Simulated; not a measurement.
# Timings for C2H6CdO2: PBE, CCSD(T) and more

C2H6CdO2 has 11 atoms, and is taken here as neutral and with spin multiplicity 1. A run at the CCSD(T)/def2-SVP level (117 basis functions) needed 20 s, on 4 threads of an Arm Neoverse V1, building on an earlier run. Every run below took under a minute.

Neighbour distances: Cd–O 1.98 Å, C–O 1.40 Å, C–H 1.11 Å. Single points, computed with an electronic-structure code. Settings: no search from other starts. Hardware for each run: 4 threads of an Arm Neoverse V1.

| Method | Basis | Energy (hartree) | Correlation energy (hartree) | HOMO–LUMO gap (eV) | Wall time | Notes |
| --- | --- | --- | --- | --- | --- | --- |
| PBE-D4 | def2-TZVP (200 functions) | −397.84177 | – | 3.12 | 1.6 s | core potential; started from an earlier run |
| revPBE-D4 | def2-TZVP (200 functions) | −398.10090 | – | 3.17 | 1.6 s | core potential; started from an earlier run |
| r²SCAN-D4 | def2-TZVP (200 functions) | −398.03404 | – | 3.64 | 3.1 s | core potential; started from an earlier run |
| HF | STO-3G (53 functions) | −5637.61121 | – | 15.58 | 0.30 s |  |
| PBE0-D4 | def2-TZVP (200 functions) | −397.83449 | – | 5.53 | 2.3 s | core potential; started from an earlier run |
| r²SCANh-D4 | def2-TZVP (200 functions) | −398.00345 | – | 4.54 | 3.7 s | core potential; started from an earlier run |
| ωB97X-V | def2-TZVP (200 functions) | −397.99399 | – | 9.96 | 7.0 s | core potential; started from an earlier run |
| B2PLYP | def2-TZVP (200 functions) | −397.77764 | – | – | 4.2 s | 4 frozen orbitals; core potential; started from an earlier run |
| MP2 | def2-TZVP (200 functions) | −397.19912 | −1.32860 | – | 2.0 s | 4 frozen orbitals; core potential; started from an earlier run |
| RPA@PBE | def2-TZVP (200 functions) | −397.76150 | −1.97062 | – | 4.5 s | 4 frozen orbitals; core potential; started from an earlier run |
| CCSD(T) | def2-SVP (117 functions) | −396.64597 | −1.08385 | – | 20 s | 4 frozen orbitals; core potential; started from an earlier run |

No ratio to PBE-D4/def2-TZVP is drawn for the higher levels, because of different settings or a start from an earlier run.

The CCSD(T)/def2-SVP run was launched with `dft run in.yaml --threads 4 --pin off --events-out ev --progress --plain --max-ram 3916MiB`.

Each time is the wall time of a single run on a shared host, where other jobs can slow it. The times of the program are those of a development build of December 2026. Results belong to these settings; their convergence is not shown here.
